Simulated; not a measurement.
Timings for C2N2S2: PBE, MP2 and more

C2N2S2 (SMILES N#CSSC#N) has 6 atoms, and is taken here as neutral and with spin multiplicity 1. A run at the MP2/def2-QZVPP level (354 basis functions) took 27 s, on 4 threads of an Arm Neoverse N1. Every run below took under a minute.

Neighbour distances: S–S 2.06 Å, C–S 1.69 Å, C–N 1.15 Å. Single points, run with an electronic-structure code. Hardware for each run: 4 threads of an Arm Neoverse N1.

Method     Basis                       Energy (hartree)  Correlation energy (hartree)  Wall time  Notes
LDA        def2-TZVPP                  −977.84450        –                             1.5 s
PBE-D4     def2-TZVPP                  −981.60200        –                             2.3 s
r²SCAN-D4  def2-TZVPP                  −981.98487        –                             4.9 s
B3LYP-D4   def2-TZVPP                  −982.18233        –                             3.2 s
PBE0-D4    def2-SVP (92 functions)     −981.14920        –                             1.4 s
ωB97M-V    def2-TZVPP                  −982.05620        –                             9.2 s
B2PLYP     def2-TZVPP                  −981.75401        –                             6.4 s      14 frozen orbitals
MP2        def2-QZVPP (354 functions)  −980.85096        −1.08344                      27 s       14 frozen orbitals
CCSD(T)    def2-TZVPP                  −980.82333        −1.08499                      42 s       14 frozen orbitals

On like hardware and at like settings, ωB97M-V/def2-TZVPP took about 4.0 times as long as PBE-D4/def2-TZVPP, B2PLYP/def2-TZVPP about 2.8 times and CCSD(T)/def2-TZVPP about 18 times. No ratio to PBE-D4/def2-TZVPP is drawn for PBE0-D4/def2-SVP or MP2/def2-QZVPP, since the runs differ in settings.

The MP2/def2-QZVPP run was launched with:
    dft run input.yaml --threads 4 --pin off --max-ram 10240MiB --backend cpu --events-out ev --progress --plain --runs-dir out

Times are wall-clock times, each measured once on a shared host, where other jobs can slow it. The program was a development build of December 2026, and later builds may differ in speed. Unless noted, its times include a search for a lower state from other starts. The results hold for the settings shown, and need not be converged.
